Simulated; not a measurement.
How long does r²SCAN take for RbCaCl3?

The system is a crystal of composition RbCaCl3. A run at the r²SCAN level (5 atoms, 6×6×6 k mesh) took 7.6 s, on 2 threads of an Arm Neoverse V2. Every run below took under ten seconds.

Cell: 5 atoms, space group Pm-3m, edges of 5.368 Å, angles of 90°, 30.94 Å³ per atom. Single points with forces, stress and bands on a path, run with an electronic-structure code. Settings: a 6×6×6 k mesh; no spin polarisation. Hardware for each run: 2 threads of an Arm Neoverse V2.

Method  Basis        Gap (eV)  Pressure (GPa)  Wall time
PBE     PAW, 420 eV  5.04      0.8             3.1 s
r²SCAN  PAW, 500 eV  5.74      0.0             7.6 s

No ratio is drawn from the two times, since the runs differ in settings.

The r²SCAN run was launched with:
    dft run input.yaml --threads 2 --pin off --max-ram 3686MiB --backend cpu --events-out ev --progress --plain --runs-dir out

Times are wall-clock times, each measured once on a host shared with other jobs, which makes it rough. The program was a development build of December 2026, and later builds may differ in speed. Gaps are read on the k mesh, which can miss the band edges. The results hold for the settings shown, and need not be converged.
